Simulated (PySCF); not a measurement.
# Timings for C5H8O2: BLYP and PBE0

C5H8O2 (SMILES CCC(=C=O)OC) has 15 atoms, and is taken here as neutral and with spin multiplicity 1. An NMR calculation at the PBE0/pcSseg-1 level (159 basis functions) took 21 s in PySCF, on 1 thread of an Arm Neoverse V2.

Neighbour distances: C–O 1.18 to 1.40 Å, C–C 1.30 to 1.53 Å, C–H 1.09 to 1.10 Å. NMR calculations with field gradients and a triplet excitation, run with PySCF 2.14.0 (with in-house routines). Settings: density fitting. Hardware for each run: 1 thread of an Arm Neoverse V2.
- BLYP (6-31G-J, 116 functions): 15 s; mean C shielding 90.1 ppm, mean H shielding 30.54 ppm, HOMO–LUMO gap 1.97 eV
- PBE0 (pcSseg-1, 159 functions): 21 s; mean C shielding 94.4 ppm, mean H shielding 29.34 ppm, HOMO–LUMO gap 4.48 eV

No cost ratio is given, since the runs differ in settings.

Times are wall-clock times, each measured once on a host shared with other jobs, which makes it rough. The results hold for the settings shown, and need not be converged.
